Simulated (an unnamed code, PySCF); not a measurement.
# C5H11OP at 3 levels of theory: results, times and hardware

C5H11OP (SMILES CCC1C[PH](=O)C1) has 18 atoms, and is taken here as neutral and with spin multiplicity 1.

Neighbour distances include: P–O 1.46 Å, C–P 1.84 Å, C–C 1.52 to 1.55 Å, P–H 1.40 Å. Single points, run with the unnamed code. Hardware for each run: 4 threads of an Arm Neoverse V1.

| Method | Basis | Energy (hartree) | Wall time | Notes |
| --- | --- | --- | --- | --- |
| r²SCAN-D4 | def2-SVP (157 functions) | −613.22829 | 2.6 s | no search from other starts |
| HF | STO-3G (50 functions) | −604.08208 | 0.22 s |  |

No cost ratio is given, since the runs differ in settings.

Another geometry was used too. Neighbour distances include: P–O 1.46 Å, C–P 1.84 Å, C–C 1.52 to 1.55 Å, P–H 1.39 Å. NMR calculation with field gradients and fields on a grid, run with PySCF 2.14.0 (with in-house routines). Settings: pcSseg-1 (181 functions); density fitting; PBE0. Result: mean C shielding 153.8 ppm, mean H shielding 29.49 ppm, HOMO–LUMO gap 8.55 eV.

The r²SCAN-D4/def2-SVP run was launched with `dft run input.yaml --threads 4 --pin off --max-ram 7830MiB --events-out events.jsonl --progress --plain --runs-dir runs`.

Each time is the wall time of a single run on a shared host, where other jobs can slow it. The times of the unnamed code are those of a development build of December 2026. Unless noted, its times include a search for a lower state from other starts. Results belong to these settings; their convergence is not shown here.
